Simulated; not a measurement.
How long does RPA@PBE take for C8Cd?

C8Cd has 9 atoms, and is taken here with a charge of −1 and with spin multiplicity 2. A run at the RPA@PBE/def2-TZVPD level (336 basis functions) took 31 s, on 4 threads of an Arm Neoverse V2, building on an earlier run. Every run below took under five minutes.

Neighbour distances: Cd–C 2.40 Å, C–C 1.28 to 1.47 Å. Single points, run with an electronic-structure code. Settings: unrestricted; no search from other starts. Hardware for each run: 4 threads of an Arm Neoverse V2.

Method     Basis                       Energy (hartree)  Correlation energy (hartree)  Wall time  Notes
PBE-D4     def2-TZVPD (336 functions)  −472.07852        –                             11 s       core potential; started from an earlier run; also forces
revPBE-D4  def2-TZVPD (336 functions)  −472.46081        –                             10 s       core potential; started from an earlier run
B97M-V     def2-TZVPD (336 functions)  −472.45663        –                             34 s       core potential; started from an earlier run
r²SCAN-D4  def2-TZVPD (336 functions)  −472.31525        –                             24 s       core potential; started from an earlier run
HF         STO-3G (67 functions)       −5710.21374       –                             1.2 s
B3LYP-D4   def2-TZVPD (336 functions)  −472.50643        –                             68 s       core potential; started from an earlier run
PBE0-D4    def2-TZVPD (336 functions)  −472.04175        –                             76 s       core potential; started from an earlier run
MP2        def2-TZVPD (336 functions)  −471.18525        −1.59414                      41 s       8 frozen orbitals; core potential; started from an earlier run
RPA@PBE    def2-TZVPD (336 functions)  −471.94402        −2.49539                      31 s       8 frozen orbitals; core potential; started from an earlier run

No ratio to PBE-D4/def2-TZVPD is drawn for the higher levels, since the runs differ in settings. The highest filled level lies above zero in at least one run, where the extra charge is then held only by the finite basis. ⟨S²⟩ of the unrestricted determinant reaches 2.78, against 0.75 for a pure spin state.

The RPA@PBE/def2-TZVPD run was launched with:
    dft run in.yaml --threads 4 --pin off --events-out ev --progress --plain --max-ram 4787MiB

Each time is the wall time of a single run on a shared host, where other jobs can slow it. The program was a development build of December 2026, and later builds may differ in speed. Results belong to these settings; their convergence is not shown here.
